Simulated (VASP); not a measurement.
# What PBE and r²SCAN cost for Mg4Ta4N4O4

The system is an interface cell of composition Mg4Ta4N4O4. A run at the r²SCAN+rVV10 level (16 atoms, 14×14×1 k mesh) needed 62 min in VASP, with 1 MPI rank on an Intel Xeon.

Starting cell: 16 atoms, edges of 3.008, 3.008 and 28.378 Å, angles of 90°. Relaxation of the atoms, run with VASP 6.6.1. Settings: plane waves to 520 eV with PAW (Mg, N, O, Ta_pv); an 8×8×1 k mesh; no spin polarisation. PBE took 2.8 h with 1 MPI rank on an Intel Xeon. Result: no gap.

Another structure of this composition: 16 atoms, edges of 2.969, 2.969 and 28.248 Å, angles of 90°. Single point with forces, stress and fields on a grid, computed with VASP 6.6.1. Settings: plane waves to 580 eV with PAW (Mg, N, O, Ta_pv); a 14×14×1 k mesh; no spin polarisation. r²SCAN+rVV10 took 62 min with 1 MPI rank on an Intel Xeon. Result: no gap, largest force 0.102 eV/Å.

The time of r²SCAN+rVV10 includes a first step with PBE, which took 20 min.

Each step of the r²SCAN+rVV10 run was launched with `mpirun -np 1 vasp_std > vasp.out`.

Each time is the wall time of a single run on a shared host, where other jobs can slow it. Results belong to these settings; their convergence is not shown here.
